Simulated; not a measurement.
# How long does r²SCAN take for C2H2LiNa?

C2H2LiNa has 6 atoms, and is taken here as neutral and with spin multiplicity 1. A run at the r²SCAN-D4/def2-SVP level (62 basis functions) needed 1.4 s, on 1 thread of an Arm Neoverse V2.

Neighbour distances: Na–Li 2.55 Å, C–C 1.19 Å, Li–C 2.26 Å, C–H 1.05 Å. Single points, computed with an electronic-structure code. Each one ran with 1 thread of an Arm Neoverse V2.
- r²SCAN-D4 (def2-SVP, 62 functions; no search from other starts): 1.4 s; energy −246.89711 hartree
- HF (STO-3G, 26 functions): 0.10 s; energy −243.07178 hartree

No ratio is drawn from the two times, since the runs differ in settings.

The r²SCAN-D4/def2-SVP run was launched with `dft run input.yaml --threads 1 --pin off --max-ram 2610MiB --events-out events.jsonl --progress --plain --runs-dir runs`.

Times are wall-clock times, each measured once on a shared host, where other jobs can slow it. The times of the program are those of a development build of December 2026. Unless noted, its times include a search for a lower state from other starts. Results belong to these settings; their convergence is not shown here.
